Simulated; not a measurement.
# Timings for CH4Si2: HF and r²SCAN

CH4Si2 has 7 atoms, and is taken here with a charge of −1 and with spin multiplicity 2. A run at the r²SCAN-D4/def2-SVPD level (100 basis functions) needed 2.8 s, on 2 threads of an Arm Neoverse V2. Every run below took under ten seconds.

Neighbour distances: Si–C 1.80 to 1.81 Å, Si–H 1.46 to 1.49 Å, C–H 1.09 Å. No bond of normal length joins CH3Si2 and H, which come within 2.05 Å. Single points, run with an electronic-structure code. Settings: unrestricted. Each run used 2 threads of an Arm Neoverse V2.
- r²SCAN-D4 (def2-SVPD, 100 functions; no search from other starts): 2.8 s; energy −619.12291 hartree
- HF (STO-3G, 27 functions): 0.24 s; energy −610.55447 hartree

No ratio is drawn from the two times, since the runs differ in settings. ⟨S²⟩ of the unrestricted determinant reaches 1.25, against 0.75 for a pure spin state.

The r²SCAN-D4/def2-SVPD run was launched with `dft run input.yaml --threads 2 --pin off --max-ram 4350MiB --events-out events.jsonl --progress --plain --runs-dir runs`.

Times are wall-clock times, each measured once on a host shared with other jobs, which makes it rough. The times of the program are those of a development build of December 2026. Unless noted, its times include a search for a lower state from other starts. Results belong to these settings; their convergence is not shown here.
